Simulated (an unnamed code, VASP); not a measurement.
# Cs8CuSn8Br24: PBEsol and r²SCAN

The system is a supercell of composition Cs8CuSn8Br24. A run at the r²SCAN level (41 atoms, 1×1×1 shifted k mesh) needed 13 s in the unnamed code, on one NVIDIA GB300 GPU and 8 threads of an Arm Neoverse V2.

Cell: 41 atoms, edges of 11.500 Å, angles of 90°, 37.09 Å³ per atom. Single point with forces, populations and analysis of states, run with the unnamed code. Settings: plane waves to 500 eV with PAW; a 1×1×1 shifted k mesh; spin-polarised; symmetry off. r²SCAN took 13 s on one NVIDIA GB300 GPU and 8 threads of an Arm Neoverse V2. Result: gap 0.83 eV, largest force 0.111 eV/Å, net moment 1.00 μB.

Cell: 41 atoms, edges of 11.500 Å, angles of 90°, 37.09 Å³ per atom. Its atoms' positions may differ from those above. Single point with forces, stress and populations, computed with VASP 6.6.1. Settings: plane waves to 400 eV with PAW (Br, Cs_sv, Cu, Sn_d); a 1×1×1 shifted k mesh; spin-polarised; symmetry off; PBEsol. Result: pressure 0.1 GPa, largest force 0.030 eV/Å, net moment 0.94 μB.

The r²SCAN run was launched with `dft run in.yaml --threads 8 --pin off --max-ram 118750MiB --runs-dir r --events-out ev --progress --plain --backend cuda --devices 0,`.

Each time is the wall time of a single run on a host shared with other jobs, which makes it rough. Other jobs may have used the GPU too. The times of the unnamed code are those of a development build of December 2026. With spin, its times can include a search for a lower state. Gaps lie between the cell's highest filled and lowest empty level on the k mesh. The results hold for the settings shown, and need not be converged.
